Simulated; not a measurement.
# CH3CuOS: results and run times by method

CH3CuOS has 7 atoms, and is taken here as neutral and with spin multiplicity 1. A run at the r²SCAN-D4/def2-SVP level (92 basis functions) finished in 1.2 s, on 2 threads of an Intel Xeon 6975P-C (Granite Rapids). Every run below took under ten seconds.

Neighbour distances include: Cu–S 2.35 Å, Cu–O 1.89 Å, Cu–C 2.48 Å, C–S 1.95 Å. Single points, computed with an electronic-structure code. Each one ran with 2 threads of an Intel Xeon 6975P-C (Granite Rapids).
- r²SCAN-D4 (def2-SVP, 92 functions; no search from other starts): 1.2 s; energy −2153.27166 hartree, HOMO–LUMO gap 1.56 eV
- HF (STO-3G, 40 functions): 1.4 s; energy −2126.47991 hartree

No cost ratio is given, since the runs differ in settings.

The r²SCAN-D4/def2-SVP run was launched with `dft run input.yaml --threads 2 --pin off --max-ram 4350MiB --events-out events.jsonl --progress --plain --runs-dir runs`.

Each time is the wall time of a single run on a host shared with other jobs, which makes it rough. The program was a development build of December 2026, and later builds may differ in speed. Unless noted, its times include a search for a lower state from other starts. Results belong to these settings; their convergence is not shown here.
